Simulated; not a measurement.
# How long does CCSD(T) take for C4Si4?

C4Si4 has 8 atoms, and is taken here with a charge of −1 and with spin multiplicity 2. A run at the CCSD(T)/def2-SVPD level (176 basis functions) finished in 59 s, on 4 threads of an AMD EPYC 9R45 (Zen 5), building on an earlier run.

Neighbour distances: Si–Si 2.32 to 2.39 Å, Si–C 1.77 to 2.03 Å, C–C 1.34 to 1.48 Å. Single points, run with an electronic-structure code. Settings: unrestricted; no search from other starts; started from an earlier run. Each run used 4 threads of an AMD EPYC 9R45 (Zen 5).

| Method | Basis | Energy (hartree) | Correlation energy (hartree) | Wall time | Notes |
| --- | --- | --- | --- | --- | --- |
| PBE-D4 | def2-TZVPD (320 functions) | −1309.55623 | – | 4.4 s | also forces |
| r²SCAN-D4 | def2-TZVPD (320 functions) | −1310.10429 | – | 16 s |  |
| HSE06-D4 | def2-TZVPD (320 functions) | −1309.59887 | – | 29 s |  |
| PBE0-D4 | def2-TZVPD (320 functions) | −1309.63021 | – | 39 s |  |
| r²SCAN0-D4 | def2-TZVPD (320 functions) | −1310.04682 | – | 92 s |  |
| MP2 | def2-TZVPD (320 functions) | −1307.98955 | −0.97791 | 24 s | 24 frozen orbitals |
| CCSD(T) | def2-SVPD (176 functions) | −1307.43121 | −0.97844 | 59 s | 24 frozen orbitals |

No ratio to PBE-D4/def2-TZVPD is drawn for the higher levels, since the runs differ in settings. ⟨S²⟩ of the unrestricted determinant reaches 2.19, against 0.75 for a pure spin state. The T1 diagnostic reaches 0.076, so coupled cluster is less dependable here than usual.

The CCSD(T)/def2-SVPD run was launched with `dft run in.yaml --threads 4 --pin off --events-out ev --progress --plain --max-ram 4787MiB`.

Each time is the wall time of a single run on a host shared with other jobs, which makes it rough. The program was a development build of December 2026, and later builds may differ in speed. The results hold for the settings shown, and need not be converged.
